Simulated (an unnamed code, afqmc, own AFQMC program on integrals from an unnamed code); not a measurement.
# WO: results and run times by method

WO has 2 atoms, and is taken here with a charge of +1 and with spin multiplicity 4, which need not be its ground state.

Neighbour distances: W–O 1.63 Å. Single points, computed with the unnamed code. Settings: core potential.

| Method | Basis | Energy (hartree) | Correlation energy (hartree) | Wall time | Hardware | Notes |
| --- | --- | --- | --- | --- | --- | --- |
| BLYP | def2-SVP (46 functions) | −141.89198 | – | 3.1 s | 1 thread, Arm Neoverse V1 | unrestricted |
| PBE | def2-SVP (46 functions) | −141.87112 | – | 3.1 s | 1 thread, Arm Neoverse V1 | unrestricted |
| r²SCAN | def2-SVP (46 functions) | −141.90417 | – | 7.5 s | 1 thread, Arm Neoverse V1 | unrestricted |
| HF | def2-SVP (46 functions) | −140.89736 | – | 0.93 s | 1 thread, Arm Neoverse V1 | unrestricted |
| B3LYP | def2-SVP (46 functions) | −141.91711 | – | 1.9 s | 1 thread, Arm Neoverse V1 | unrestricted |
| PBE0 | def2-SVP (46 functions) | −141.80896 | – | 1.8 s | 1 thread, Arm Neoverse V1 | unrestricted |
| ωB97M-V | def2-SVP (46 functions) | −141.78022 | – | 9.5 s | 1 thread, Arm Neoverse V1 | unrestricted |
| B2PLYP | def2-SVP (46 functions) | −141.64587 | – | 2.7 s | 1 thread, Arm Neoverse V1 | 5 frozen orbitals; unrestricted |
| RPA@PBE | def2-SVP (46 functions) | −141.32233 | −0.45980 | 4.0 s | 1 thread, Arm Neoverse V1 | 5 frozen orbitals; unrestricted |
| SC-NEVPT2(3,7) | def2-SVP (46 functions) | −141.21287 | – | 3.4 s | 1 thread, Arm Neoverse V1 | frozen core; restricted open-shell; also forces |
| CCSD(T) | def2-SVP (46 functions) | −141.20833 | −0.31097 | 5.5 s | 1 thread, Arm Neoverse V1 | 5 frozen orbitals; unrestricted |
| CCSD(T) | def2-QZVPP (138 functions) | −141.41610 | −0.40122 | 15 s | 1 × NVIDIA H100 + 2 threads, AMD EPYC 7R13 (Zen 3) | 5 frozen orbitals; unrestricted |
| CCSDT(Q) | def2-SVP (46 functions) | −141.21196 | −0.31459 | 40 s | 1 thread, Arm Neoverse V1 | 5 frozen orbitals; unrestricted |

No ratio to PBE/def2-SVP is drawn for the higher levels, because of different hardware or settings or searches for a lower state. ⟨S²⟩ of the unrestricted determinant reaches 4.03, against 3.75 for a pure spin state. CCSDT(Q)/def2-SVP lies 3.63 millihartree below CCSD(T)/def2-SVP. The T1 diagnostic reaches 0.054, so coupled cluster is less dependable here than usual.

Another geometry was used too. Neighbour distances: W–O 1.70 Å. Single point, run with afqmc (an in-house AFQMC program). Settings: def2-TZVPP (87 functions); unrestricted; 11 correlated electrons; integrals made beforehand; AFQMC/CISD (phaseless, with the CISD trial state; statistical error 0.45 millihartree). Result: energy −141.38821 hartree.

The AFQMC/CISD/def2-TZVPP run was launched with `afqmc ham --method phaseless --trial cisd --walkers 1900 --populations 20 --least-time 60 --time-step 0.005 --steps-per-block 50 --equilibration-blocks 40 --max-blocks 4000 --target-error 0.0002 --factor-cut 1e-05 --start spin_pure --seed 755 --release-times 0.24,0.5,1,1.5 --release-step 0.02 --release-every 3 --taylor-order 6`.

Times are wall-clock times, each measured once on a host shared with other jobs, which makes it rough. Other jobs may have used the GPU too. The times of the unnamed code are those of a development build of December 2026. Unless noted, its times include a search for a lower state from other starts. Results belong to these settings; their convergence is not shown here.
